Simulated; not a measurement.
# Timings for CH3BCl2: HF and r²SCAN

CH3BCl2 (SMILES Cl.[H]B=CCl) has 7 atoms, and is taken here as neutral and with spin multiplicity 1. A run at the r²SCAN-D4/def2-SVP level (79 basis functions) needed 3.0 s, on 1 thread of an Intel Xeon at 2.5 GHz (Skylake/Cascade Lake). Every run below took under ten seconds.

Neighbour distances include: C–Cl 1.76 Å, B–C 1.39 Å, Cl–H 1.29 Å, C–H 1.08 Å. No bond of normal length joins CH2BCl and HCl, which come within 2.21 Å. Single points, run with an electronic-structure code. Each one ran with 1 thread of an Intel Xeon at 2.5 GHz (Skylake/Cascade Lake).

| Method | Basis | Energy (hartree) | Wall time | Notes |
| --- | --- | --- | --- | --- |
| r²SCAN-D4 | def2-SVP (79 functions) | −984.62999 | 3.0 s | no search from other starts |
| HF | STO-3G (31 functions) | −972.54570 | 0.43 s |  |

No ratio is drawn from the two times, since the runs differ in settings.

The r²SCAN-D4/def2-SVP run was launched with `dft run input.yaml --threads 1 --pin off --max-ram 2610MiB --events-out events.jsonl --progress --plain --runs-dir runs`.

Each time is the wall time of a single run on a shared host, where other jobs can slow it. The times of the program are those of a development build of December 2026. Unless noted, its times include a search for a lower state from other starts. Results belong to these settings; their convergence is not shown here.
